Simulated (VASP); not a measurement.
# Cd4SnSi3P8 at 2 levels of theory: results, times and hardware

The system is a supercell of composition Cd4SnSi3P8. A run at the r²SCAN level (16 atoms, 2×2×2 shifted k mesh) needed 3.4 min in VASP, with 1 MPI rank on an AMD EPYC (Zen 5). Every run below took under five minutes.

Cell: 16 atoms, edges of 5.645, 5.645 and 10.501 Å, angles of 90°, 20.91 Å³ per atom. Single points with forces, stress and fields on a grid, run with VASP 6.6.1. Settings: a 2×2×2 shifted k mesh; no spin polarisation. Each run used 1 MPI rank on an AMD EPYC (Zen 5).

| Method | Basis | Gap (eV) | Pressure (GPa) | Largest force (eV/Å) | Wall time |
| --- | --- | --- | --- | --- | --- |
| PBEsol | PAW (Cd, P, Si, Sn_d), 400 eV | 1.94 | 6.5 | 3.943 | 70 s |
| r²SCAN | PAW (Cd, P, Si, Sn_d), 440 eV | 2.28 | 8.0 | 4.030 | 3.4 min |

No ratio is drawn from the two times, since the runs differ in settings. The forces show that the atoms are well away from equilibrium. The time of r²SCAN includes a first step with PBE, which took 63 s.

Each step of the r²SCAN run was launched with `mpirun -np 1 vasp_std > vasp.out`.

Each time is the wall time of a single run on a shared host, where other jobs can slow it. Gaps lie between the cell's highest filled and lowest empty level on the k mesh. The results hold for the settings shown, and need not be converged.
